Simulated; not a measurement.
# The cost of calculations on AgBO2

The system is a crystal of composition AgBO2. A run at the HSE06 level (4 atoms, 9×9×4 k mesh) took 74 s, on 4 threads of an Arm Neoverse V1. Every run below took under five minutes.

Cell: 4 atoms, space group P3m1, edges of 2.762, 2.762 and 6.007 Å, angles of 90°, 90° and 120°, 9.93 Å³ per atom. Single points with forces, stress and bands on a path, run with an electronic-structure code. Settings: no spin polarisation. Each one ran with 4 threads of an Arm Neoverse V1.

| Method | Basis | k mesh | Gap (eV) | Pressure (GPa) | Largest force (eV/Å) | Wall time | Notes |
| --- | --- | --- | --- | --- | --- | --- | --- |
| PBE | PAW, 420 eV | 12×12×4 | 0.55 | −0.4 | 0.332 | 2.4 s | also fields on a grid |
| r²SCAN | PAW, 500 eV | 12×12×4 | 0.84 | −6.1 | 0.005 | 5.5 s |  |
| HSE06 | PAW, 420 eV | 9×9×4 | 1.81 | −6.7 | 0.149 | 74 s |  |

No ratio to PBE is drawn for r²SCAN or HSE06, since the runs differ in settings.

The HSE06 run was launched with `dft run input.yaml --threads 4 --pin off --max-ram 3686MiB --backend cpu --events-out ev --progress --plain --runs-dir out`.

Each time is the wall time of a single run on a host shared with other jobs, which makes it rough. The times of the program are those of a development build of December 2026. Gaps are read on the k mesh, which can miss the band edges. Results belong to these settings; their convergence is not shown here.
